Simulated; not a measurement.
# C5H6ClFGe at 3 levels of theory: results, times and hardware

C5H6ClFGe (SMILES [CH3][GeH]1[CH]=C(F)C=[C]1Cl) has 14 atoms, and is taken here as neutral and with spin multiplicity 1. A run at the CCSD(T)/def2-SVP level (164 basis functions) needed 68 s, on 4 threads of an Arm Neoverse V2. Every run below took under five minutes.

Neighbour distances include: Ge–C 1.95 to 1.98 Å, C–Cl 1.73 Å, C–F 1.34 Å, C–C 1.35 to 1.48 Å. Single points, run with an electronic-structure code. Each run used 4 threads of an Arm Neoverse V2.

| Method | Basis | Energy (hartree) | Correlation energy (hartree) | Wall time | Notes |
| --- | --- | --- | --- | --- | --- |
| MP2 | def2-TZVPP (360 functions) | −2828.71431 | −1.49046 | 14 s | 20 frozen orbitals |
| CCSD(T) | def2-SVP (164 functions) | −2827.75612 | −1.29640 | 68 s | 20 frozen orbitals |

No ratio is drawn from the two times, since the runs differ in settings.

Another geometry was used too. Neighbour distances include: Ge–C 1.95 to 1.98 Å, C–Cl 1.71 Å, C–F 1.35 Å, C–C 1.34 to 1.45 Å. Single point, run with an electronic-structure code. Settings: def2-SVP (164 functions); no search from other starts. r²SCAN-D4 took 2.5 s on 4 threads of an Arm Neoverse V2. Result: energy −2830.33681 hartree.

The CCSD(T)/def2-SVP run was launched with `dft run input.yaml --threads 4 --pin off --max-ram 7830MiB --events-out events.jsonl --progress --plain --runs-dir runs`.

Each time is the wall time of a single run on a host shared with other jobs, which makes it rough. The program was a development build of December 2026, and later builds may differ in speed. Unless noted, its times include a search for a lower state from other starts. Results belong to these settings; their convergence is not shown here.
